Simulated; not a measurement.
# What BLYP and CCSD(T) cost for C2H5ClOSn

C2H5ClOSn has 10 atoms, and is taken here as neutral and with spin multiplicity 1. A run at the CCSD(T)/def2-TZVPP level (255 basis functions) took 4.6 min, on 4 threads of an Arm Neoverse V1.

Neighbour distances include: Sn–O 2.53 Å, Sn–C 2.19 Å, C–Cl 1.72 Å, C–O 1.19 Å. Single points, run with an electronic-structure code. Settings: core potential. Each one ran with 4 threads of an Arm Neoverse V1.

| Method | Basis | Energy (hartree) | Correlation energy (hartree) | HOMO–LUMO gap (eV) | Dipole (D) | Wall time | Notes |
| --- | --- | --- | --- | --- | --- | --- | --- |
| BLYP-D4 | def2-TZVPP (255 functions) | −828.91284 | – | 1.29 | – | 2.8 s |  |
| revPBE-D4 | def2-TZVPP (255 functions) | −828.93738 | – | 1.32 | – | 2.6 s |  |
| B97M-V | def2-TZVPP (255 functions) | −828.85184 | – | 1.70 | – | 10 s |  |
| r²SCAN-D4 | def2-TZVPP (255 functions) | −828.95859 | – | 1.64 | 3.01 | 5.5 s | also forces |
| HSE06-D4 | def2-TZVPP (255 functions) | −828.65523 | – | 2.53 | – | 3.8 s |  |
| PBE0-D4 | def2-TZVPP (255 functions) | −828.67298 | – | 3.31 | – | 3.5 s |  |
| r²SCANh-D4 | def2-TZVPP (255 functions) | −828.93514 | – | 2.40 | – | 5.5 s |  |
| PBE-QIDH | def2-TZVPP (255 functions) | −828.35857 | – | – | – | 7.0 s | 12 frozen orbitals |
| MP2 | def2-QZVPP (473 functions) | −827.77450 | −1.35250 | – | – | 24 s | 12 frozen orbitals |
| RPA@PBE | def2-TZVPP (255 functions) | −828.01733 | −1.68783 | – | – | 7.5 s | 12 frozen orbitals |
| CCSD(T) | def2-TZVPP (255 functions) | −827.55703 | −1.15674 | – | – | 4.6 min | 12 frozen orbitals |

At the same numerical settings on the same kind of machine, PBE-QIDH/def2-TZVPP took about 2.5 times as long as BLYP-D4/def2-TZVPP, RPA@PBE/def2-TZVPP about 2.7 times and CCSD(T)/def2-TZVPP about 99 times. No ratio to BLYP-D4/def2-TZVPP is drawn for r²SCAN-D4/def2-TZVPP or MP2/def2-QZVPP, since the runs differ in settings.

The CCSD(T)/def2-TZVPP run was launched with `dft run in.yaml --threads 4 --pin off --events-out ev --progress --plain --max-ram 10444MiB`.

Each time is the wall time of a single run on a shared host, where other jobs can slow it. The times of the program are those of a development build of December 2026. Unless noted, its times include a search for a lower state from other starts. The results hold for the settings shown, and need not be converged.
